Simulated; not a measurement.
# Timings for Ge3Te2: PBE, MP2 and more

Ge3Te2 has 5 atoms, and is taken here as neutral and with spin multiplicity 5, which need not be its ground state. A run at the MP2/def2-TZVP level (244 basis functions) needed 27 s, on 4 threads of an Arm Neoverse V2, building on an earlier run. Every run below took under a minute.

Neighbour distances: Ge–Te 2.59 to 2.76 Å, Ge–Ge 2.57 to 2.71 Å. Single points, computed with an electronic-structure code. Settings: def2-TZVP (244 functions); unrestricted; no search from other starts; core potential; started from an earlier run. Hardware for each run: 4 threads of an Arm Neoverse V2.
- PBE-D4: 9.0 s; energy −6766.19757 hartree
- r²SCAN-D4: 23 s; energy −6767.30818 hartree
- LC-ωPBE: 32 s; energy −6766.29236 hartree
- PBE0-D4: 20 s; energy −6766.37081 hartree
- MP2 (35 frozen orbitals): 27 s; energy −6761.73720 hartree, correlation energy −1.58235 hartree

No ratio to PBE-D4 is drawn for the higher levels, because of a start from an earlier run.

The MP2 run was launched with `dft run in.yaml --threads 4 --pin off --events-out ev --progress --plain --max-ram 4787MiB`.

Each time is the wall time of a single run on a shared host, where other jobs can slow it. The times of the program are those of a development build of December 2026. The results hold for the settings shown, and need not be converged.
